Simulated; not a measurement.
# VMo17S36 at 3 levels of theory: results, times and hardware

The system is a supercell of composition VMo17S36. A run at the r²SCAN level (54 atoms, 1×1×1 shifted k mesh) finished in 9.5 s, on one NVIDIA H100 GPU and 2 threads of an AMD EPYC 7R13 (Zen 3).

Cell: 54 atoms, edges of 9.367, 9.367 and 12.083 Å, angles of 90°, 90° and 120°, 17.00 Å³ per atom. Single points with forces, computed with an electronic-structure code. Settings: a 1×1×1 shifted k mesh; spin-polarised; total moment held. Each one ran with one NVIDIA H100 GPU and 2 threads of an AMD EPYC 7R13 (Zen 3).
- LDA (plane waves to 420 eV with PAW (an earlier set)): 5.4 s; gap 0.06 eV, largest force 0.405 eV/Å, net moment 1.00 μB
- PBE (plane waves to 550 eV with PAW (an earlier set)): 5.3 s; gap 0.10 eV, largest force 0.018 eV/Å, net moment 1.00 μB
- r²SCAN (plane waves to 500 eV with PAW (an earlier set)): 9.5 s; gap 0.19 eV, largest force 0.226 eV/Å, net moment 1.00 μB

No ratio to PBE is drawn for r²SCAN, since the runs differ in settings.

Times are wall-clock times, each measured once on a shared host, where other jobs can slow it. Other jobs may have used the GPU too. The times of the program are those of a development build of December 2026. With spin, its times can include a search for a lower state. Gaps lie between the cell's highest filled and lowest empty level on the k mesh. The 1×1×1 mesh is coarse, and a denser one would cost more. Some runs may not have reached the lowest state. Results belong to these settings; their convergence is not shown here.
